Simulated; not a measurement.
# How long does CCSD(T) take for GaBHO?

GaBHO (SMILES [BH]1[O][Ga]1) has 4 atoms, and is taken here as neutral and with spin multiplicity 2. A run at the CCSD(T)/def2-TZVP level (116 basis functions) took 32 s, on 1 thread of an Intel Xeon 6975P-C (Granite Rapids). Every run below took under a minute.

Neighbour distances: Ga–O 2.12 Å, Ga–B 2.36 Å, B–O 1.27 Å, B–H 1.19 Å. Single points, run with an electronic-structure code. Settings: unrestricted. Hardware for each run: 1 thread of an Intel Xeon 6975P-C (Granite Rapids).

| Method | Basis | Energy (hartree) | Correlation energy (hartree) | Dipole (D) | Wall time | Notes |
| --- | --- | --- | --- | --- | --- | --- |
| PBE0 | def2-TZVPD (140 functions) | −2025.21233 | – | 1.26 | 6.6 s | also forces |
| CCSD(T) | def2-TZVP (116 functions) | −2023.98864 | −0.54976 | – | 32 s | 11 frozen orbitals |

No cost ratio is given, since the runs differ in settings.

Another geometry was used too. Neighbour distances: Ga–O 2.00 Å, Ga–B 2.40 Å, B–O 1.30 Å, B–H 1.17 Å. Single point, run with an electronic-structure code. Settings: def2-SVP (65 functions); unrestricted; no search from other starts. r²SCAN-D4 took 1.5 s on 1 thread of an Intel Xeon 6975P-C (Granite Rapids). Result: energy −2025.15224 hartree.

The CCSD(T)/def2-TZVP run was launched with `dft run input.yaml --threads 1 --pin off --max-ram 2610MiB --events-out events.jsonl --progress --plain --runs-dir runs`.

Times are wall-clock times, each measured once on a shared host, where other jobs can slow it. The program was a development build of December 2026, and later builds may differ in speed. Unless noted, its times include a search for a lower state from other starts. Results belong to these settings; their convergence is not shown here.
